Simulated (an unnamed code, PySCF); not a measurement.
C2H11B2N2P: results and run times by method

C2H11B2N2P (SMILES CBNCB(N)P) has 18 atoms, and is taken here as neutral and with spin multiplicity 1. A run at the CCSD(T)/def2-SVP level (157 basis functions) finished in 57 s in the unnamed code, on 2 threads of an Intel Xeon at 2.7 GHz.

Neighbour distances include: B–P 1.94 Å, C–N 1.46 Å, B–N 1.39 to 1.40 Å, B–C 1.58 to 1.59 Å. Single points, computed with the unnamed code. Hardware for each run: 2 threads of an Intel Xeon at 2.7 GHz.

Method   Basis                       Energy (hartree)  Correlation energy (hartree)  Wall time  Notes
MP2      def2-TZVPP (382 functions)  −582.47849        −1.13313                      25 s       11 frozen orbitals
CCSD(T)  def2-SVP (157 functions)    −581.99614        −1.03397                      57 s       11 frozen orbitals

No cost ratio is given, since the runs differ in settings.

Another geometry was used too. Neighbour distances include: B–P 1.92 Å, C–N 1.46 Å, B–N 1.38 Å, B–C 1.59 to 1.60 Å. NMR calculation with field gradients, computed with PySCF 2.14.0 (with in-house routines). Settings: pcSseg-1 (181 functions); density fitting; PBE0. Result: mean C shielding 165.7 ppm, mean H shielding 29.16 ppm, HOMO–LUMO gap 7.26 eV.

Another geometry was used too. Neighbour distances include: B–P 1.92 Å, C–N 1.45 Å, B–N 1.38 Å, B–C 1.59 to 1.60 Å. Single point, run with the unnamed code. Settings: def2-SVP (157 functions); no search from other starts. r²SCAN-D4 took 2.7 s on 2 threads of an Intel Xeon at 2.7 GHz. Result: energy −583.02314 hartree.

The CCSD(T)/def2-SVP run was launched with:
    dft run input.yaml --threads 2 --pin off --max-ram 5220MiB --events-out events.jsonl --progress --plain --runs-dir runs

Times are wall-clock times, each measured once on a host shared with other jobs, which makes it rough. The unnamed code was a development build of December 2026, and later builds may differ in speed. Unless noted, its times include a search for a lower state from other starts. The results hold for the settings shown, and need not be converged.
